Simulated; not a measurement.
# NaLiCl at 2 levels of theory: results, times and hardware

NaLiCl has 3 atoms, and is taken here as neutral and with spin multiplicity 2. A run at the PBE0-D4/def2-TZVPD level (98 basis functions) took 32 s, on 1 thread of an Arm Neoverse N1. Every run below took under a minute.

Neighbour distances: Na–Li 2.35 Å. No bond of normal length joins NaLi and Cl, which come within 3.52 Å. Single points with forces, run with an electronic-structure code. Settings: def2-TZVPD (98 functions); unrestricted.

| Method | Energy (hartree) | Dipole (D) | Wall time | Hardware |
| --- | --- | --- | --- | --- |
| HF | −628.80785 | 19.33 | 4.4 s | 1 thread, Arm Neoverse V1 |
| PBE0-D4 | −629.73101 | 17.71 | 32 s | 1 thread, Arm Neoverse N1 |

No ratio is drawn from the two times, since the runs differ in hardware.

The PBE0-D4 run was launched with `dft run input.yaml --threads 1 --pin off --max-ram 2560MiB --backend cpu --events-out ev --progress --plain --runs-dir out`.

Each time is the wall time of a single run on a shared host, where other jobs can slow it. The program was a development build of December 2026, and later builds may differ in speed. Unless noted, its times include a search for a lower state from other starts. Results belong to these settings; their convergence is not shown here.
